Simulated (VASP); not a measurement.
# How long does r²SCAN take for CsZnSbO3?

The system is a crystal of composition CsZnSbO3. A run at the r²SCAN level (6 atoms, 6×8×4 k mesh) took 16 min in VASP, with 1 MPI rank on an Intel Xeon.

Cell: 6 atoms, space group Pm, edges of 5.827, 3.391 and 7.112 Å, angles of 90°, 111.7° and 90°, 21.76 Å³ per atom. Single points with forces and stress, computed with VASP 6.6.1. Settings: a 6×8×4 k mesh; no spin polarisation.

| Method | Basis | Gap (eV) | Pressure (GPa) | Largest force (eV/Å) | Wall time | Hardware |
| --- | --- | --- | --- | --- | --- | --- |
| PBE | PAW (Cs_sv, O, Sb, Zn), 600 eV | 1.82 | 0.2 | 0.096 | 4.7 min | 1 MPI rank, AMD EPYC (Zen 5) |
| r²SCAN | PAW (Cs_sv, O, Sb, Zn), 660 eV | 2.13 | −2.5 | 0.448 | 16 min | 1 MPI rank, Intel Xeon |

No cost ratio is given, since the runs differ in hardware and settings. The time of r²SCAN includes a first step with PBE, which took 5.3 min.

Each step of the r²SCAN run was launched with `mpirun -np 1 vasp_std > vasp.out`.

Each time is the wall time of a single run on a shared host, where other jobs can slow it. Gaps are read on the k mesh, which can miss the band edges. The results hold for the settings shown, and need not be converged.
